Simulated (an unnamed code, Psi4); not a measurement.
# Timings for B2PH5: MP3 and more

B2PH5 has 8 atoms, and is taken here with a charge of −1 and with spin multiplicity 2. A run at the MP3/aug-cc-pVDZ level (118 basis functions) took 19 s in Psi4, on 1 thread of an Intel Xeon Platinum 8488C (Sapphire Rapids).

Neighbour distances: B–P 1.89 Å, B–B 1.61 Å, P–H 1.39 Å, B–H 1.17 to 1.18 Å. Single points, computed with Psi4 1.11. Settings: aug-cc-pVDZ (118 functions); unrestricted. Each run used 1 thread of an Intel Xeon Platinum 8488C (Sapphire Rapids).

| Method | Energy (hartree) | Correlation energy (hartree) | Wall time | Notes |
| --- | --- | --- | --- | --- |
| DSD-PBEP86 | −393.55357 | – | 80 s | 7 frozen orbitals |
| MP3 | −393.31245 | −0.37011 | 19 s | 7 frozen orbitals |

On like hardware and at like settings, MP3 took about 0.23 times as long as DSD-PBEP86. A ratio under one can come from fewer iterations or a quieter host. The highest filled level lies above zero in at least one run, where the extra charge is then held only by the finite basis.

The geometry is the same as above. Single point with forces, run with the unnamed code. Settings: cc-pVTZ (164 functions); restricted open-shell; density fitting. B3LYP5 result: energy −393.94958 hartree.

The MP3/aug-cc-pVDZ run was launched with `psi4 --qcschema job.json -n 1 --memory 1600MB`.

Times are wall-clock times, each measured once on a shared host, where other jobs can slow it. The unnamed code was a development build of December 2026. The results hold for the settings shown, and need not be converged.
